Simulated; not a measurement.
# C5H10OS at 2 levels of theory: results, times and hardware

C5H10OS (SMILES COC1(S)CCC1) has 17 atoms, and is taken here as neutral and with spin multiplicity 3, which need not be its ground state. A run at the PBE0/def2-SVPD level (230 basis functions) finished in 35 s, on 2 threads of an Arm Neoverse V1. Every run below took under a minute.

Neighbour distances include: C–S 1.86 Å, C–O 1.39 to 1.41 Å, C–C 1.54 to 1.56 Å, S–H 1.35 Å. Single point, computed with an electronic-structure code. Settings: def2-SVPD (230 functions); unrestricted. PBE0 took 35 s on 2 threads of an Arm Neoverse V1. Result: energy −668.98496 hartree.

Another geometry was used too. Neighbour distances include: C–S 1.86 Å, C–O 1.38 to 1.41 Å, C–C 1.54 Å, S–H 1.33 Å. Single point, run with an electronic-structure code. Settings: def2-SVP (152 functions); unrestricted; no search from other starts. r²SCAN-D4 took 11 s on 2 threads of an Arm Neoverse V1. Result: energy −669.21868 hartree.

The PBE0/def2-SVPD run was launched with `dft run input.yaml --threads 2 --pin off --max-ram 5220MiB --events-out events.jsonl --progress --plain --runs-dir runs`.

Times are wall-clock times, each measured once on a shared host, where other jobs can slow it. The program was a development build of December 2026, and later builds may differ in speed. Unless noted, its times include a search for a lower state from other starts. The results hold for the settings shown, and need not be converged.
